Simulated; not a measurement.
C3H7BrOSi at 3 levels of theory: results, times and hardware

C3H7BrOSi (SMILES O=CC[SiH2]CBr) has 13 atoms, and is taken here as neutral and with spin multiplicity 1. A run at the CCSD(T)/def2-SVP level (141 basis functions) finished in 38 s, on 2 threads of an Intel Xeon Platinum 8375C (Ice Lake). Every run below took under a minute.

Neighbour distances include: C–Br 1.95 Å, Si–C 1.89 to 1.90 Å, C–O 1.21 Å, C–C 1.49 Å. Single points, run with an electronic-structure code. Each run used 2 threads of an Intel Xeon Platinum 8375C (Ice Lake).

Method   Basis                       Energy (hartree)  Correlation energy (hartree)  Wall time  Notes
MP2      def2-TZVPP (312 functions)  −3055.11198       −1.13244                      18 s       18 frozen orbitals
CCSD(T)  def2-SVP (141 functions)    −3054.34111       −1.00411                      38 s       18 frozen orbitals

No ratio is drawn from the two times, since the runs differ in settings.

Another geometry was used too. Neighbour distances include: C–Br 1.95 Å, Si–C 1.91 Å, C–O 1.20 Å, C–C 1.48 Å. Single point, computed with an electronic-structure code. Settings: def2-SVP (141 functions); no search from other starts. r²SCAN-D4 took 3.3 s on 2 threads of an Intel Xeon Platinum 8375C (Ice Lake). Result: energy −3056.70609 hartree, HOMO–LUMO gap 4.46 eV.

The CCSD(T)/def2-SVP run was launched with:
    dft run input.yaml --threads 2 --pin off --max-ram 5220MiB --events-out events.jsonl --progress --plain --runs-dir runs

Times are wall-clock times, each measured once on a host shared with other jobs, which makes it rough. The times of the program are those of a development build of December 2026. Unless noted, its times include a search for a lower state from other starts. Results belong to these settings; their convergence is not shown here.
